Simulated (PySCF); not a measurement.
# C5H5NSSi at 2 levels of theory: results, times and hardware

C5H5NSSi (SMILES C#Cc1nc([SiH3])cs1) has 13 atoms, and is taken here as neutral and with spin multiplicity 1. A run at the PBE0/def2-SVP level (145 basis functions) needed 11 s in PySCF, on 1 thread of an Intel Xeon Platinum 8259CL (Cascade Lake).

Neighbour distances include: C–S 1.72 to 1.77 Å, Si–C 1.88 Å, C–N 1.29 to 1.36 Å, C–C 1.20 to 1.40 Å. Single point, run with PySCF 2.14.0 (with in-house routines). Settings: def2-SVP (145 functions); density fitting; continuum solvent, cyclohexane. PBE0 took 11 s on 1 thread of an Intel Xeon Platinum 8259CL (Cascade Lake). Result: energy −934.93678 hartree, HOMO–LUMO gap 5.44 eV, dipole 1.68 D.

The geometry is the same as above. NMR calculation, computed with PySCF 2.14.0 (with in-house routines). Settings: pcSseg-1 (175 functions); density fitting; continuum solvent, cyclohexane. KT2 took 27 s on 1 thread of an Intel Xeon Platinum 8259CL (Cascade Lake). Result: mean C shielding 70.9 ppm, mean H shielding 26.68 ppm, HOMO–LUMO gap 3.62 eV.

Times are wall-clock times, each measured once on a host shared with other jobs, which makes it rough. The results hold for the settings shown, and need not be converged.
